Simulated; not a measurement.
# What PBE and r²SCAN cost for LiPd2Cd

The system is a crystal of composition LiPd2Cd. A relaxation of cell and atoms at the r²SCAN level (4 atoms, 12×12×12 k mesh) needed 2.4 min, on 1 thread of an Arm Neoverse N1. Every run below took under five minutes.

Starting cell: 4 atoms, space group Fm-3m, edges of 4.443 Å, angles of 60°, 15.50 Å³ per atom. Relaxations of cell and atoms, run with an electronic-structure code. Settings: a 12×12×12 k mesh; no spin polarisation.

| Method | Basis | Relaxed volume (Å³/atom) | Gap (eV) | Wall time | Hardware |
| --- | --- | --- | --- | --- | --- |
| PBE | PAW, 420 eV | 15.95 | none | 33 s | 1 thread, Arm Neoverse V2 |
| r²SCAN | PAW, 500 eV | 15.43 | none | 2.4 min | 1 thread, Arm Neoverse N1 |

No cost ratio is given, since the runs differ in hardware and settings.

The r²SCAN run was launched with `dft run input.yaml --threads 1 --pin off --max-ram 2560MiB --backend cpu --events-out ev --progress --plain --runs-dir out`.

Each time is the wall time of a single run on a host shared with other jobs, which makes it rough. The times of the program are those of a development build of December 2026. The results hold for the settings shown, and need not be converged.
